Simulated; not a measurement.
# Zn3S5: results and run times by method

The system is a crystal of composition Zn3S5. A run at the r²SCAN level (8 atoms, 12×12×4 k mesh) finished in 1.8 min, on 1 thread of an Intel Xeon at 2.5 GHz (Skylake/Cascade Lake). Every run below took under five minutes.

Cell: 8 atoms, space group P-3m1, edges of 3.803, 3.803 and 11.964 Å, angles of 90°, 90° and 120°, 18.73 Å³ per atom. Single points with forces and stress, computed with an electronic-structure code. Settings: no spin polarisation. Each run used 1 thread of an Intel Xeon at 2.5 GHz (Skylake/Cascade Lake).

| Method | Basis | k mesh | Gap (eV) | Pressure (GPa) | Largest force (eV/Å) | Wall time |
| --- | --- | --- | --- | --- | --- | --- |
| PBE | PAW, 420 eV | 6×6×2 | none | 0.1 | 0.011 | 14 s |
| r²SCAN | PAW, 500 eV | 12×12×4 | 0.45 | −2.2 | 0.172 | 1.8 min |

No cost ratio is given, since the runs differ in settings.

The r²SCAN run was launched with `dft run input.yaml --threads 1 --pin off --max-ram 2560MiB --backend cpu --events-out ev --progress --plain --runs-dir out`.

Times are wall-clock times, each measured once on a shared host, where other jobs can slow it. The times of the program are those of a development build of December 2026. Gaps are read on the k mesh, which can miss the band edges. The results hold for the settings shown, and need not be converged.
